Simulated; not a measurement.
# Ti3H2: results and run times by method

Ti3H2 has 5 atoms, and is taken here as neutral and with spin multiplicity 1. A run at the RPA@PBE/def2-TZVP level (147 basis functions) finished in 21 s, on 4 threads of an Arm Neoverse V1, building on an earlier run.

Neighbour distances: Ti–Ti 2.25 to 2.56 Å, Ti–H 1.86 to 1.92 Å. Single points, run with an electronic-structure code. Settings: no search from other starts. Each one ran with 4 threads of an Arm Neoverse V1.

| Method | Basis | Energy (hartree) | Correlation energy (hartree) | HOMO–LUMO gap (eV) | Dipole (D) | Wall time | Notes |
| --- | --- | --- | --- | --- | --- | --- | --- |
| PBE-D4 | def2-TZVP (147 functions) | −2548.76317 | – | 0.01 | – | 3.5 s | started from an earlier run |
| revPBE-D4 | def2-TZVP (147 functions) | −2549.14049 | – | 0.07 | – | 3.6 s | started from an earlier run |
| r²SCAN-D4 | def2-TZVP (147 functions) | −2549.28575 | – | 0.32 | 0.64 | 7.5 s | started from an earlier run; also forces |
| HF | cc-pVDZ (139 functions) | −2546.07956 | – | – | – | 4.5 s | density fitting |
| B3LYP-D4 | def2-TZVP (147 functions) | −2549.41802 | – | 1.77 | – | 6.0 s | started from an earlier run |
| LC-ωPBE | def2-TZVP (147 functions) | −2548.73066 | – | 6.17 | – | 13 s | started from an earlier run |
| PBE0-D4 | def2-TZVP (147 functions) | −2548.73985 | – | 2.17 | – | 5.5 s | started from an earlier run |
| PBE-QIDH | def2-TZVP (147 functions) | −2548.31567 | – | – | – | 12 s | 15 frozen orbitals; started from an earlier run |
| RPA@PBE | def2-TZVP (147 functions) | −2547.73485 | −1.93304 | – | – | 21 s | 15 frozen orbitals; started from an earlier run |

No ratio to PBE-D4/def2-TZVP is drawn for the higher levels, because of different settings or a start from an earlier run.

The RPA@PBE/def2-TZVP run was launched with `dft run in.yaml --threads 4 --pin off --events-out ev --progress --plain --max-ram 3916MiB`.

Times are wall-clock times, each measured once on a shared host, where other jobs can slow it. The times of the program are those of a development build of December 2026. Results belong to these settings; their convergence is not shown here.
